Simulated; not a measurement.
# Al2H3OCl3: results and run times by method

Al2H3OCl3 has 9 atoms, and is taken here as neutral and with spin multiplicity 1. A geometry optimisation at the B3LYP-D4/cc-pVDZ level (119 basis functions) needed 16 s, on 4 threads of an AMD EPYC 9R45 (Zen 5).

Neighbour distances at the start: Al–Cl 2.10 to 2.20 Å, Al–O 1.77 Å, Al–H 1.58 Å, O–H 0.99 Å. No bond of normal length joins AlCl3 and AlH3O, which come within 2.58 Å. Geometry optimisation, run with an electronic-structure code. Settings: cc-pVDZ (119 functions). B3LYP-D4 took 16 s on 4 threads of an AMD EPYC 9R45 (Zen 5). Result: energy −1942.91001 hartree, dipole 3.05 D.

Neighbour distances at the start: Al–Cl 2.08 to 2.19 Å, Al–O 1.71 Å, Al–H 1.57 to 1.58 Å, O–H 0.97 Å. No bond of normal length joins AlCl3 and AlH3O, which come within 2.58 Å. Geometry optimisation, computed with an electronic-structure code. Settings: def2-SVP (119 functions). HF took 44 s on 2 threads of an Arm Neoverse V1. Result: energy −1938.64344 hartree, dipole 3.24 D.

The B3LYP-D4/cc-pVDZ run was launched with `dft run input.yaml --threads 4 --pin off --max-ram 5120MiB --backend cpu --events-out ev --progress --plain --runs-dir out`.

Times are wall-clock times, each measured once on a shared host, where other jobs can slow it. The program was a development build of December 2026, and later builds may differ in speed. Unless noted, its times include a search for a lower state from other starts. Results belong to these settings; their convergence is not shown here.
